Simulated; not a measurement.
# Timings for GeSiHO: PBE, CCSD(T) and more

GeSiHO has 4 atoms, and is taken here as neutral and with spin multiplicity 4, which need not be its ground state. A run at the CCSD(T)/cc-pVDZ level (64 basis functions) needed 55 s, on 1 thread of an Arm Neoverse V1.

Neighbour distances: Ge–Si 2.38 Å, Ge–O 1.67 Å, Ge–H 1.48 Å. The geometry need not be a minimum. Single points, computed with an electronic-structure code. Settings: cc-pVDZ (64 functions); unrestricted. Hardware for each run: 1 thread of an Arm Neoverse V1.

| Method | Energy (hartree) | Correlation energy (hartree) | Wall time | Notes |
| --- | --- | --- | --- | --- |
| LDA | −2437.29449 | – | 1.9 s |  |
| PBE | −2441.62055 | – | 3.3 s |  |
| r²SCAN | −2442.08059 | – | 11 s |  |
| HF | −2439.59564 | – | 8.0 s |  |
| B3LYP | −2442.20886 | – | 5.5 s |  |
| PBE0 | −2441.68397 | – | 6.0 s |  |
| ωB97M-V | −2441.98013 | – | 32 s |  |
| B2PLYP | −2441.53245 | – | 10 s | 20 frozen orbitals |
| RPA@PBE | −2440.09920 | −0.58001 | 6.5 s | 20 frozen orbitals |
| CCSD(T) | −2439.94720 | −0.35156 | 55 s | 20 frozen orbitals |

No ratio to PBE is drawn for the higher levels, because of searches for a lower state. The T1 diagnostic reaches 0.093, so coupled cluster is less dependable here than usual.

The CCSD(T) run was launched with `dft run in.yaml --threads 1 --pin off --events-out ev --progress --plain --max-ram 2393MiB`.

Each time is the wall time of a single run on a host shared with other jobs, which makes it rough. The program was a development build of December 2026, and later builds may differ in speed. Unless noted, its times include a search for a lower state from other starts. Results belong to these settings; their convergence is not shown here.
